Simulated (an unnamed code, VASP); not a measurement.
# Cu6 at 2 levels of theory: results, times and hardware

The system is a supercell of composition Cu6. A relaxation of the atoms and part of the cell at the r²SCAN level (6 atoms, 21×21×7 k mesh) took 66 s in the unnamed code, on 4 threads of an Intel Xeon 6975P-C (Granite Rapids).

Starting cell: 6 atoms, edges of 2.531, 2.531 and 12.397 Å, angles of 90°, 90° and 120°, 11.46 Å³ per atom. Relaxation of the atoms and part of the cell, computed with the unnamed code. Further output: fields on a grid. Settings: plane waves to 500 eV with PAW (an earlier set); a 21×21×7 k mesh; no spin polarisation. r²SCAN took 66 s on 4 threads of an Intel Xeon 6975P-C (Granite Rapids). Result: relaxed volume 11.47 Å³/atom, no gap.

Another structure of this composition: 6 atoms, edges of 2.566, 2.566 and 12.583 Å, angles of 90°, 90° and 120°, 11.96 Å³ per atom. Single point with forces and stress, run with VASP 6.6.1. Settings: plane waves to 520 eV with PAW (Cu); a 21×21×7 k mesh; no spin polarisation; PBE. Result: no gap, pressure 0.5 GPa.

The r²SCAN run was launched with `dft run input.yaml --threads 4 --pin off --max-ram 10240MiB --backend cpu --events-out ev --progress --plain --runs-dir out`.

Times are wall-clock times, each measured once on a host shared with other jobs, which makes it rough. The times of the unnamed code are those of a development build of December 2026. Results belong to these settings; their convergence is not shown here.
